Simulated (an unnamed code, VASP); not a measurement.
# CuSi16O32: results and run times by method

The system is a supercell of composition CuSi16O32 with a charge of +1 per cell. A run at the HSE06 level (49 atoms, 1×1×1 k mesh) needed 33 s in the unnamed code, on 8 threads of an Intel Xeon Platinum 8259CL (Cascade Lake).

Cell: 49 atoms, edges of 10.098 Å, angles of 119.6°, 119.6° and 90.7°, 14.95 Å³ per atom. Single points with forces, computed with the unnamed code. Settings: no spin polarisation. Hardware for each run: 8 threads of an Intel Xeon Platinum 8259CL (Cascade Lake).

| Method | Basis | k mesh | Gap (eV) | Largest force (eV/Å) | Wall time |
| --- | --- | --- | --- | --- | --- |
| PBE | PAW (an earlier set), 420 eV | 1×1×1 shifted | 3.69 | 0.069 | 6.1 s |
| r²SCAN | PAW (an earlier set), 500 eV | 1×1×1 | 3.48 | 0.337 | 8.1 s |
| HSE06 | PAW (an earlier set), 420 eV | 1×1×1 | 5.09 | 0.445 | 33 s |

No ratio to PBE is drawn for r²SCAN or HSE06, since the runs differ in settings.

Cell: 49 atoms, edges of 10.098 Å, angles of 119.6°, 119.6° and 90.7°, 14.95 Å³ per atom. Its atoms' positions may differ from those above. Single points with forces and stress, computed with VASP 6.6.1. Settings: plane waves to 520 eV with PAW (Cu, O, Si); a 1×1×1 k mesh; no spin polarisation.

| Method | Largest force (eV/Å) | Hardware | Notes |
| --- | --- | --- | --- |
| PBE | 0.034 | 1 MPI rank, AMD EPYC (Zen 5) |  |
| HSE06 | 0.452 | 1 × NVIDIA H100 + 1 MPI rank, AMD EPYC 7R13 (Zen 3) | PRECFOCK = Fast; also fields on a grid |

The HSE06 (unnamed code) run was launched with `dft run input.yaml --threads 8 --pin off --max-ram 18841MiB --backend cpu --events-out ev --progress --plain --runs-dir out`.

Each time is the wall time of a single run on a host shared with other jobs, which makes it rough. The unnamed code was a development build of December 2026, and later builds may differ in speed. Gaps lie between the cell's highest filled and lowest empty level on the k mesh. The 1×1×1 mesh is coarse, and a denser one would cost more. The results hold for the settings shown, and need not be converged.
